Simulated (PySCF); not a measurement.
# Timings for C4HF2O3: KT2 and PBE0

C4HF2O3 (SMILES O=CC(F)=C(F)C(=O)[O-]) has 10 atoms, and is taken here with a charge of −1 and with spin multiplicity 1. An NMR calculation at the PBE0/6-31G* level (128 basis functions) finished in 28 s in PySCF, on 1 thread of an AMD EPYC. Every run below took under a minute.

Neighbour distances: C–F 1.34 to 1.37 Å, C–O 1.21 to 1.23 Å, C–C 1.36 to 1.59 Å, C–H 1.11 Å. NMR calculations, computed with PySCF 2.14.0 (with in-house routines). Settings: density fitting. Hardware for each run: 1 thread of an AMD EPYC.

| Method | Basis | Mean C shielding (ppm) | Mean H shielding (ppm) | HOMO–LUMO gap (eV) | Wall time | Notes |
| --- | --- | --- | --- | --- | --- | --- |
| KT2 | pcSseg-1 (158 functions) | 26.1 | 21.79 | 2.97 | 33 s | continuum solvent, water |
| PBE0 | 6-31G* (128 functions) | 40.3 | 22.96 | 4.56 | 28 s |  |

No cost ratio is given, since the runs differ in settings.

Times are wall-clock times, each measured once on a shared host, where other jobs can slow it. The results hold for the settings shown, and need not be converged.
